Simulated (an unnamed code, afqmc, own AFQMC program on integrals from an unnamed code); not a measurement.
# HfH3O3Cl: results and run times by method

HfH3O3Cl (SMILES [OH][Hf]([OH])([OH])[Cl]) has 8 atoms, and is taken here as neutral and with spin multiplicity 1. A run at the AFQMC/CISD/def2-TZVP level (188 basis functions) finished in afqmc, on one NVIDIA H100 GPU and 4 threads of an AMD EPYC 7R13 (Zen 3), building on an earlier run.

Neighbour distances: Hf–Cl 2.38 Å, Hf–O 1.92 Å, O–H 0.95 Å. Single points, run with the unnamed code. Settings: core potential. Each one ran with 4 threads of an Arm Neoverse V2.

| Method | Basis | Energy (hartree) | Correlation energy (hartree) | HOMO–LUMO gap (eV) | Dipole (D) | Wall time | Notes |
| --- | --- | --- | --- | --- | --- | --- | --- |
| BLYP-D4 | def2-TZVPP (233 functions) | −736.07255 | – | 6.10 | – | 1.9 s |  |
| revPBE-D4 | def2-TZVPP (233 functions) | −736.01477 | – | 6.30 | – | 1.8 s |  |
| B97M-V | def2-TZVPP (233 functions) | −735.93410 | – | 6.83 | – | 7.5 s |  |
| r²SCAN-D4 | def2-TZVPP (233 functions) | −736.00426 | – | 7.27 | 3.67 | 4.4 s | also forces |
| HF | def2-mTZVP (139 functions) | −733.67281 | – | – | – | 0.45 s |  |
| HSE06-D4 | def2-TZVPP (233 functions) | −735.69398 | – | 7.72 | – | 2.8 s |  |
| PBE0-D4 | def2-TZVPP (233 functions) | −735.71326 | – | 8.47 | – | 2.4 s |  |
| r²SCAN0-D4 | def2-TZVPP (233 functions) | −735.91917 | – | 9.09 | – | 4.7 s |  |
| PBE-QIDH | def2-TZVPP (233 functions) | −735.52008 | – | – | – | 4.4 s | 8 frozen orbitals |
| MP2 | def2-QZVPP | −735.13000 | −1.36282 | – | – | 12 s | 8 frozen orbitals |
| RPA@PBE | def2-TZVPP (233 functions) | −735.53108 | −1.86482 | – | – | 4.9 s | 8 frozen orbitals |
| CCSD(T) | def2-TZVPP (233 functions) | −735.03684 | −1.29389 | – | – | 3.1 min | 8 frozen orbitals |

On like hardware and at like settings, PBE-QIDH/def2-TZVPP took about 2.4 times as long as BLYP-D4/def2-TZVPP, RPA@PBE/def2-TZVPP about 2.7 times and CCSD(T)/def2-TZVPP about 99 times. No ratio to BLYP-D4/def2-TZVPP is drawn for r²SCAN-D4/def2-TZVPP or MP2/def2-QZVPP, since the runs differ in settings.

Another geometry was used too. Neighbour distances: Hf–Cl 2.39 Å, Hf–O 1.92 Å, O–H 0.95 Å. Single point, computed with afqmc (an in-house AFQMC program). Settings: def2-TZVP (188 functions); 32 correlated electrons; integrals made beforehand. AFQMC/CISD (phaseless, with the CISD trial state; statistical error 0.75 millihartree) result: energy −734.80341 hartree.

Neighbour distances: Hf–Cl 2.38 Å, Hf–O 1.92 Å, O–H 0.95 Å. Single points, computed with the unnamed code. Settings: core potential.

| Method | Basis | Energy (hartree) | Dipole (D) | Wall time | Hardware | Notes |
| --- | --- | --- | --- | --- | --- | --- |
| PBE-D4 | def2-TZVPP (233 functions) | −735.71463 | 3.55 | 0.77 s | 8 threads, Intel Xeon 6975P-C (Granite Rapids) | also forces |
| CCSD(T) | def2-QZVPP | −735.19127 | – | 12 s | 1 × NVIDIA H100 + 2 threads, AMD EPYC 7R13 (Zen 3) |  |

No ratio is drawn from the two times, since the runs differ in hardware and settings.

The AFQMC/CISD/def2-TZVP run was launched with `afqmc ham --method phaseless --trial cisd --walkers 400 --populations 10 --least-time 60 --time-step 0.005 --steps-per-block 50 --equilibration-blocks 40 --max-blocks 4000 --target-error 0.00034 --factor-cut 1e-05 --seed 5399 --release-times 0.24,0.48,0.8,1.2 --release-step 0.04 --release-every 5 --taylor-order 6`.

Times are wall-clock times, each measured once on a shared host, where other jobs can slow it. Other jobs may have used the GPU too. The times of the unnamed code are those of a development build of December 2026. Unless noted, its times include a search for a lower state from other starts. Results belong to these settings; their convergence is not shown here.
